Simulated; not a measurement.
Si3H2F: results and run times by method

Si3H2F (SMILES F[SiH]=[Si]=[SiH]) has 6 atoms, and is taken here as neutral and with spin multiplicity 2. A run at the r²SCAN-D4/def2-SVP level (78 basis functions) finished in 7.2 s, on 1 thread of an Arm Neoverse V2. Every run below took under ten seconds.

Neighbour distances: Si–Si 2.20 to 2.22 Å, Si–F 1.66 Å, Si–H 1.48 to 1.52 Å. Single points, run with an electronic-structure code. Settings: unrestricted. Each run used 1 thread of an Arm Neoverse V2.

Method     Basis                    Energy (hartree)  Wall time  Notes
r²SCAN-D4  def2-SVP (78 functions)  −968.94313        7.2 s      no search from other starts
HF         STO-3G (34 functions)    −955.79897        1.7 s

No ratio is drawn from the two times, since the runs differ in settings. ⟨S²⟩ of the unrestricted determinant reaches 1.71, against 0.75 for a pure spin state.

The r²SCAN-D4/def2-SVP run was launched with:
    dft run input.yaml --threads 1 --pin off --max-ram 2610MiB --events-out events.jsonl --progress --plain --runs-dir runs

Each time is the wall time of a single run on a host shared with other jobs, which makes it rough. The times of the program are those of a development build of December 2026. Unless noted, its times include a search for a lower state from other starts. The results hold for the settings shown, and need not be converged.
